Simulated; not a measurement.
# LiLaNb4O12 at 2 levels of theory: results, times and hardware

The system is a crystal of composition LiLaNb4O12. A run at the r²SCAN level (18 atoms, 5×5×5 k mesh) took 1.8 min, on 1 thread of an Intel Xeon Platinum 8259CL (Cascade Lake).

Cell: 18 atoms, space group I4/mmm, edges of 8.963 Å, angles of 143.5°, 143.5° and 52.6°, 14.10 Å³ per atom. Single points with forces, stress, populations, fields on a grid and field gradients, run with an electronic-structure code. Settings: a 5×5×5 k mesh; no spin polarisation. Each one ran with 1 thread of an Intel Xeon Platinum 8259CL (Cascade Lake).

| Method | Basis | Gap (eV) | Pressure (GPa) | Largest force (eV/Å) | Wall time |
| --- | --- | --- | --- | --- | --- |
| PBE | PAW, 420 eV | 1.43 | −4.5 | 0.101 | 50 s |
| r²SCAN | PAW, 500 eV | 1.81 | −7.9 | 0.072 | 1.8 min |

No cost ratio is given, since the runs differ in settings.

The r²SCAN run was launched with `dft run input.yaml --threads 1 --pin off --max-ram 2560MiB --backend cpu --events-out ev --progress --plain --runs-dir out`.

Each time is the wall time of a single run on a shared host, where other jobs can slow it. The times of the program are those of a development build of December 2026. Gaps are read on the k mesh, which can miss the band edges. Results belong to these settings; their convergence is not shown here.
